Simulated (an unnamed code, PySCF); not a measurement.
# SiHClF: results and run times by method

SiHClF has 4 atoms, and is taken here with a charge of +1 and with spin multiplicity 1. A run at the full CI/STO-3G level (24 basis functions) needed 2.5 s in the unnamed code, on 1 thread of an Arm Neoverse V1.

Neighbour distances: Si–Cl 2.01 Å, Si–F 1.62 Å, Si–H 1.45 Å. Single points, run with the unnamed code. Settings: STO-3G (24 functions). Hardware for each run: 1 thread of an Arm Neoverse V1.

| Method | Energy (hartree) | Correlation energy (hartree) | Wall time | Notes |
| --- | --- | --- | --- | --- |
| PBE | −839.62015 | – | 1.3 s |  |
| revPBE | −839.90652 | – | 1.4 s |  |
| r²SCAN | −840.02251 | – | 3.6 s |  |
| HF | −838.56309 | – | 0.18 s |  |
| HSE06 | −839.72043 | – | 1.6 s |  |
| PBE0 | −839.73655 | – | 1.3 s |  |
| ωB97M-V | −840.15073 | – | 23 s |  |
| B2PLYP | −839.66601 | – | 1.8 s | 11 frozen orbitals |
| MP2 | −838.64389 | −0.08079 | 0.18 s | 11 frozen orbitals |
| RPA@PBE | −838.72860 | −0.20613 | 2.0 s | 11 frozen orbitals |
| CCSD(T) | −838.67307 | −0.10997 | 0.28 s | 11 frozen orbitals |
| CCSDT | −838.67440 | −0.11131 | 0.46 s | 11 frozen orbitals |
| CCSDT(Q) | −838.67512 | −0.11202 | 0.55 s | 11 frozen orbitals |
| CCSDTQ | −838.67461 | −0.11151 | 8.7 s | 11 frozen orbitals |
| full CI | −838.67448 | – | 2.5 s | 11 frozen orbitals |

On like hardware and at like settings, B2PLYP took about 1.4 times as long as PBE, RPA@PBE about 1.6 times and full CI about 2.0 times. No ratio to PBE is drawn for some of the others, because of different settings or a very short run. CCSDTQ lies 1.54 millihartree below CCSD(T).

The geometry is the same as above. Single points, run with PySCF 2.14.0. Settings: STO-3G (24 functions).

| Method | Energy (hartree) | Correlation energy (hartree) | HOMO–LUMO gap (eV) | Notes |
| --- | --- | --- | --- | --- |
| PBE | −839.62015 | – | 2.59 |  |
| r²SCAN | −840.02249 | – | 2.94 |  |
| PBE0 | −839.73655 | – | 4.85 |  |
| B2PLYP | −839.66601 | – | – | 11 frozen orbitals |
| MP2 | −838.64389 | −0.08079 | – | 11 frozen orbitals |
| CISD | −838.66160 | −0.09850 | – | 11 frozen orbitals |
| CCSD(T) | −838.67307 | −0.10997 | – | 11 frozen orbitals |
| CCSDTQ | −838.67461 | −0.11151 | – | 11 frozen orbitals |

CCSDTQ lies 1.54 millihartree below CCSD(T).

The full CI run was launched with `dft run molecule.yaml --threads 1 --pin off --max-ram 2610MiB --events-out events.jsonl --progress --plain --runs-dir runs`.

Each time is the wall time of a single run on a host shared with other jobs, which makes it rough. The times of the unnamed code are those of a development build of December 2026. Unless noted, its times include a search for a lower state from other starts. The results hold for the settings shown, and need not be converged.
